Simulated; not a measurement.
# What PBE and PBE0 cost for C24H14S8

C24H14S8 has 46 atoms, and is taken here with a charge of −1 and with spin multiplicity 2. A run at the PBE0-D4/def2-SVP level (550 basis functions) finished in 8.0 s, on one NVIDIA H100 GPU and 2 threads of an AMD EPYC 7R13 (Zen 3). Every run below took under a minute.

Neighbour distances: C–S 1.75 to 1.76 Å, C–C 1.39 to 1.44 Å, S–H 1.37 Å, C–H 1.10 Å. Single points, run with an electronic-structure code. Settings: def2-SVP (550 functions); unrestricted; no search from other starts; density fitting. Hardware for each run: one NVIDIA H100 GPU and 2 threads of an AMD EPYC 7R13 (Zen 3).
- PBE-D4 (started from an earlier run): 4.5 s; energy −4104.50575 hartree
- HF (also forces): 16 s; energy −4095.47633 hartree
- PBE0-D4: 8.0 s; energy −4104.79871 hartree

No ratio to PBE-D4 is drawn for PBE0-D4, since the runs differ in settings. ⟨S²⟩ of the unrestricted determinant reaches 2.99, against 0.75 for a pure spin state.

The PBE0-D4 run was launched with `dft run in.yaml --threads 2 --pin off --events-out ev --progress --plain --max-ram 20480MiB --backend cuda --devices 0, --max-vram 18GiB`.

Times are wall-clock times, each measured once on a host shared with other jobs, which makes it rough. Other jobs may have used the GPU too. The times of the program are those of a development build of December 2026. Results belong to these settings; their convergence is not shown here.
